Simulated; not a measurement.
# What PBE and CCSDT(Q) cost for GePH3

GePH3 has 5 atoms, and is taken here with a charge of +1 and with spin multiplicity 2. A run at the CCSDT(Q)/cc-pVDZ level (60 basis functions) took 78 s, on 1 thread of an Arm Neoverse V1.

Neighbour distances: Ge–P 2.32 Å, Ge–H 1.55 Å, P–H 1.42 Å. Single points, run with an electronic-structure code. Settings: cc-pVDZ (60 functions). Hardware for each run: 1 thread of an Arm Neoverse V1.

| Method | Energy (hartree) | Correlation energy (hartree) | Wall time | Notes |
| --- | --- | --- | --- | --- |
| PBE | −2419.27382 | – | 5.0 s | unrestricted |
| revPBE | −2419.53391 | – | 4.8 s | unrestricted |
| r²SCAN | −2419.70954 | – | 17 s | unrestricted; also forces |
| HF | −2417.48335 | – | 3.1 s | unrestricted |
| B3LYP | −2419.81777 | – | 4.1 s | unrestricted |
| CAM-B3LYP | −2419.86769 | – | 4.7 s | unrestricted |
| PBE0 | −2419.35670 | – | 4.8 s | unrestricted; also forces |
| B2PLYP | −2419.19575 | – | 4.1 s | 19 frozen orbitals; unrestricted |
| MP2 | −2417.65797 | −0.18220 | 4.2 s | 19 frozen orbitals; restricted open-shell |
| RPA@PBE | −2417.81570 | −0.36938 | 8.5 s | 19 frozen orbitals; unrestricted |
| CCSD(T) | −2417.70711 | −0.23134 | 11 s | 19 frozen orbitals; restricted open-shell; also forces |
| CCSDT(Q) | −2417.70936 | −0.22601 | 78 s | 19 frozen orbitals; unrestricted |

No ratio to PBE is drawn for the higher levels, because of different settings or searches for a lower state. ⟨S²⟩ of the unrestricted determinant reaches 1.10, against 0.75 for a pure spin state. MP2 gives 79 % of the correlation energy of CCSD(T). The T1 diagnostic reaches 0.065, so coupled cluster is less dependable here than usual.

The CCSDT(Q) run was launched with `dft run in.yaml --threads 1 --pin off --events-out ev --progress --plain --max-ram 2393MiB`.

Times are wall-clock times, each measured once on a shared host, where other jobs can slow it. The times of the program are those of a development build of December 2026. Unless noted, its times include a search for a lower state from other starts. Results belong to these settings; their convergence is not shown here.
